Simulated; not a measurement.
Timings for AlGeNH5F: HF and r²SCAN

AlGeNH5F has 9 atoms, and is taken here as neutral and with spin multiplicity 1. A run at the r²SCAN-D4/def2-SVP level (103 basis functions) took 2.2 s, on 2 threads of an Arm Neoverse V1.

Neighbour distances include: Al–Ge 2.86 Å, Ge–F 2.19 Å, Ge–N 1.74 Å, Al–F 1.80 Å. No bond of normal length joins AlGeNH3F, H and H, which come within 0.81 Å. Single points, run with an electronic-structure code. Each one ran with 2 threads of an Arm Neoverse V1.

Method     Basis                     Energy (hartree)  Wall time  Notes
r²SCAN-D4  def2-SVP (103 functions)  −2476.51876       2.2 s      no search from other starts
HF         STO-3G (42 functions)     −2445.45717       0.22 s

No ratio is drawn from the two times, since the runs differ in settings.

The r²SCAN-D4/def2-SVP run was launched with:
    dft run input.yaml --threads 2 --pin off --max-ram 4350MiB --events-out events.jsonl --progress --plain --runs-dir runs

Each time is the wall time of a single run on a host shared with other jobs, which makes it rough. The times of the program are those of a development build of December 2026. Unless noted, its times include a search for a lower state from other starts. The results hold for the settings shown, and need not be converged.
